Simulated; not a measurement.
# What HF and r²SCAN cost for C3H3AlF

C3H3AlF (SMILES [F][AlH][C]1=C[CH]1) has 8 atoms, and is taken here as neutral and with spin multiplicity 2. A run at the r²SCAN-D4/def2-SVP level (89 basis functions) finished in 3.9 s, on 2 threads of an Intel Xeon Platinum 8259CL (Cascade Lake). Every run below took under ten seconds.

Neighbour distances include: Al–F 1.66 Å, Al–C 1.93 Å, C–C 1.32 to 1.48 Å, Al–H 1.52 Å. Single points, run with an electronic-structure code. Settings: unrestricted. Each run used 2 threads of an Intel Xeon Platinum 8259CL (Cascade Lake).

| Method | Basis | Energy (hartree) | Wall time | Notes |
| --- | --- | --- | --- | --- |
| r²SCAN-D4 | def2-SVP (89 functions) | −457.93488 | 3.9 s | no search from other starts |
| HF | STO-3G (32 functions) | −450.87925 | 0.47 s |  |

No ratio is drawn from the two times, since the runs differ in settings. ⟨S²⟩ of the unrestricted determinant reaches 0.98, against 0.75 for a pure spin state.

The r²SCAN-D4/def2-SVP run was launched with `dft run input.yaml --threads 2 --pin off --max-ram 4350MiB --events-out events.jsonl --progress --plain --runs-dir runs`.

Each time is the wall time of a single run on a shared host, where other jobs can slow it. The program was a development build of December 2026, and later builds may differ in speed. Unless noted, its times include a search for a lower state from other starts. The results hold for the settings shown, and need not be converged.
